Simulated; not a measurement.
AgSn2: results and run times by method

AgSn2 has 3 atoms, and is taken here as neutral and with spin multiplicity 2. A run at the CCSD(T)/def2-SVP level (83 basis functions) took 10 s, on 4 threads of an Arm Neoverse V2, building on an earlier run. Every run below took under a minute.

Neighbour distances: Sn–Sn 2.82 Å, Ag–Sn 2.78 Å. Single points, run with an electronic-structure code. Settings: unrestricted; no search from other starts. Each run used 4 threads of an Arm Neoverse V2.

Method        Basis                      Energy (hartree)  Correlation energy (hartree)  Wall time  Notes
PBE-D4        def2-TZVP (140 functions)  −575.66882        –                             3.9 s      core potential; started from an earlier run
revPBE-D4     def2-TZVP (140 functions)  −575.81277        –                             3.7 s      core potential; started from an earlier run
r²SCAN-D4     def2-TZVP (140 functions)  −575.85509        –                             15 s       core potential; started from an earlier run
HF            STO-3G (81 functions)      −17073.13405      –                             16 s
CAM-B3LYP-D4  def2-TZVP (140 functions)  −575.56551        –                             9.5 s      core potential; started from an earlier run
PBE0-D4       def2-TZVP (140 functions)  −575.65344        –                             8.0 s      core potential; started from an earlier run
ωB97M-V       def2-TZVP (140 functions)  −575.46942        –                             42 s       core potential; started from an earlier run
PBE-QIDH      def2-TZVP (140 functions)  −575.11828        –                             7.5 s      8 frozen orbitals; core potential; started from an earlier run
MP2           def2-TZVP (140 functions)  −573.94041        −1.08608                      11 s       8 frozen orbitals; core potential; started from an earlier run
RPA@PBE       def2-TZVP (140 functions)  −574.25137        −1.45225                      6.0 s      8 frozen orbitals; core potential; started from an earlier run
CCSD(T)       def2-SVP (83 functions)    −573.36286        −0.55289                      10 s       8 frozen orbitals; core potential; started from an earlier run

No ratio to PBE-D4/def2-TZVP is drawn for the higher levels, because of different settings or a start from an earlier run. ⟨S²⟩ of the unrestricted determinant reaches 2.72, against 0.75 for a pure spin state.

The CCSD(T)/def2-SVP run was launched with:
    dft run in.yaml --threads 4 --pin off --events-out ev --progress --plain --max-ram 3916MiB

Times are wall-clock times, each measured once on a host shared with other jobs, which makes it rough. The program was a development build of December 2026, and later builds may differ in speed. The results hold for the settings shown, and need not be converged.
